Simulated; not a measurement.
How long does CCSD(T) take for AlSiNHCl?

AlSiNHCl (SMILES [Cl][Al]1[NH][Si]1) has 5 atoms, and is taken here as neutral and with spin multiplicity 1. A run at the CCSD(T)/def2-TZVP level (148 basis functions) needed 6.0 s, on 2 threads of an Intel Xeon 6975P-C (Granite Rapids). Every run below took under ten seconds.

Neighbour distances include: Al–Cl 2.12 Å, Al–Si 2.40 Å, Si–N 1.74 Å, Al–N 1.83 Å. Single points, run with an electronic-structure code. Each one ran with 2 threads of an Intel Xeon 6975P-C (Granite Rapids).

Method   Basis                       Energy (hartree)  Correlation energy (hartree)  HOMO–LUMO gap (eV)  Dipole (D)  Wall time  Notes
PBE0     def2-TZVPD (178 functions)  −1047.14039       –                             3.65                1.72        2.5 s      also forces
CCSD(T)  def2-TZVP (148 functions)   −1046.10560       −0.61498                      –                   –           6.0 s      16 frozen orbitals

No ratio is drawn from the two times, since the runs differ in settings.

Another geometry was used too. Neighbour distances include: Al–Cl 2.05 Å, Al–Si 2.38 Å, Si–N 1.72 Å, Al–N 1.91 Å. Single point, run with an electronic-structure code. Settings: def2-SVP (73 functions); no search from other starts. r²SCAN-D4 took 0.64 s on 2 threads of an Intel Xeon 6975P-C (Granite Rapids). Result: energy −1047.06591 hartree, HOMO–LUMO gap 2.40 eV.

The CCSD(T)/def2-TZVP run was launched with:
    dft run input.yaml --threads 2 --pin off --max-ram 4350MiB --events-out events.jsonl --progress --plain --runs-dir runs

Times are wall-clock times, each measured once on a shared host, where other jobs can slow it. The times of the program are those of a development build of December 2026. Unless noted, its times include a search for a lower state from other starts. The results hold for the settings shown, and need not be converged.
